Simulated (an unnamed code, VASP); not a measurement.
# WAu: results and run times by method

The system is a crystal of composition WAu. A relaxation of cell and atoms at the B3LYP level (2 atoms, 4×4×4 k mesh) finished in 60 s in the unnamed code, on one NVIDIA H100 GPU and 2 threads of an AMD EPYC 7R13 (Zen 3).

Starting cell: 2 atoms, space group F-43m, edges of 4.114 Å, angles of 60°, 24.62 Å³ per atom. Relaxations of cell and atoms, run with the unnamed code. Settings: no spin polarisation.

| Method | Basis | k mesh | Relaxed volume (Å³/atom) | Gap (eV) | Wall time | Hardware | Notes |
| --- | --- | --- | --- | --- | --- | --- | --- |
| revPBE-D4 | PAW, 420 eV | 8×8×8 | 23.89 | none | 28 s | 2 threads, Intel Xeon at 2.5 GHz (Skylake/Cascade Lake) | also fields on a grid |
| r²SCAN | PAW, 500 eV | 8×8×8 | 24.02 | none | 18 s | 2 threads, Intel Xeon Platinum 8488C (Sapphire Rapids) |  |
| HF | PAW, 420 eV | 4×4×4 | 25.99 | none | 81 s | 1 × NVIDIA H100 + 2 threads, AMD EPYC 7R13 (Zen 3) |  |
| B3LYP | PAW, 420 eV | 4×4×4 | 24.97 | none | 60 s | 1 × NVIDIA H100 + 2 threads, AMD EPYC 7R13 (Zen 3) |  |
| HSE06 | PAW, 420 eV | 4×4×4 | 23.91 | none | 84 s | 1 × NVIDIA H100 + 2 threads, AMD EPYC 7R13 (Zen 3) |  |
| PBEsol0 | PAW, 420 eV | 4×4×4 | 23.33 | none | 2.3 min | 1 × NVIDIA H100 + 2 threads, AMD EPYC 7R13 (Zen 3) |  |

No ratio to revPBE-D4 is drawn for the higher levels, since the runs differ in hardware and settings.

The cell is the same as at the start above. Single points, computed with VASP 6.6.1. Settings: no spin polarisation.

| Method | Basis | k mesh | Gap (eV) | Pressure (GPa) | Hardware | Notes |
| --- | --- | --- | --- | --- | --- | --- |
| PBE | PAW (Au, W_sv), 500 eV | 7×7×7 | none | 0.1 | 1 MPI rank, AMD EPYC (Zen 5) |  |
| r²SCAN | PAW (Au, W_sv), 520 eV | 8×8×8 | none | −2.9 | 1 MPI rank, Intel Xeon Platinum 8259CL (Cascade Lake) |  |
| HF | PAW (Au, W_sv), 520 eV | 4×4×4 | none | 2.4 | 1 MPI rank, Intel Xeon | also fields on a grid |
| r²SCAN50 | PAW (Au, W_sv), 440 eV | 4×4×4 | none | −8.0 | 1 MPI rank, Intel Xeon |  |

Each step of the r²SCAN50 run was launched with `mpirun -np 1 vasp_std > vasp.out`.

Each time is the wall time of a single run on a shared host, where other jobs can slow it. Other jobs may have used the GPU too. The unnamed code was a development build of December 2026, and later builds may differ in speed. The 4×4×4 mesh is coarse, and a denser one would cost more. The results hold for the settings shown, and need not be converged.
